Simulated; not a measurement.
# Timings for RbAuO12I4: PBE, HSE06 and more

The system is a crystal of composition RbAuO12I4. A run at the HSE06 level (18 atoms, 4×4×2 k mesh) finished in 2.2 min, on one NVIDIA H100 GPU and 4 threads of an AMD EPYC 7R13 (Zen 3). Every run below took under five minutes.

Cell: 18 atoms, space group C2, edges of 7.360, 7.360 and 8.400 Å, angles of 107.4°, 107.4° and 44.2°, 16.70 Å³ per atom. Single points with forces, stress and bands on a path, computed with an electronic-structure code. Settings: no spin polarisation. Each one ran with one NVIDIA H100 GPU and 4 threads of an AMD EPYC 7R13 (Zen 3).

| Method | Basis | k mesh | Gap (eV) | Pressure (GPa) | Largest force (eV/Å) | Wall time |
| --- | --- | --- | --- | --- | --- | --- |
| PBE | PAW, 420 eV | 6×6×4 | 2.30 | 4.5 | 0.955 | 15 s |
| r²SCAN | PAW, 500 eV | 6×6×4 | 2.65 | 0.0 | 0.005 | 17 s |
| HSE06 | PAW, 420 eV | 4×4×2 | 3.73 | −1.6 | 0.738 | 2.2 min |
| PBE0 | PAW, 420 eV | 4×4×2 | 4.48 | −1.7 | 0.758 | 1.8 min |

No ratio to PBE is drawn for r²SCAN, HSE06 or PBE0, since the runs differ in settings.

Starting cell: 18 atoms, space group C2, edges of 7.612, 7.612 and 8.385 Å, angles of 106.6°, 106.6° and 46°, 18.47 Å³ per atom. Relaxation of cell and atoms, computed with an electronic-structure code. Settings: plane waves to 500 eV with PAW; a 4×4×4 k mesh; no spin polarisation. r²SCAN took 51 s on one NVIDIA H100 GPU and 4 threads of an AMD EPYC 7R13 (Zen 3). Result: relaxed volume 16.70 Å³/atom, gap 2.65 eV.

Each time is the wall time of a single run on a host shared with other jobs, which makes it rough. Other jobs may have used the GPU too. The program was a development build of December 2026, and later builds may differ in speed. Gaps are read on the k mesh, which can miss the band edges. The results hold for the settings shown, and need not be converged.
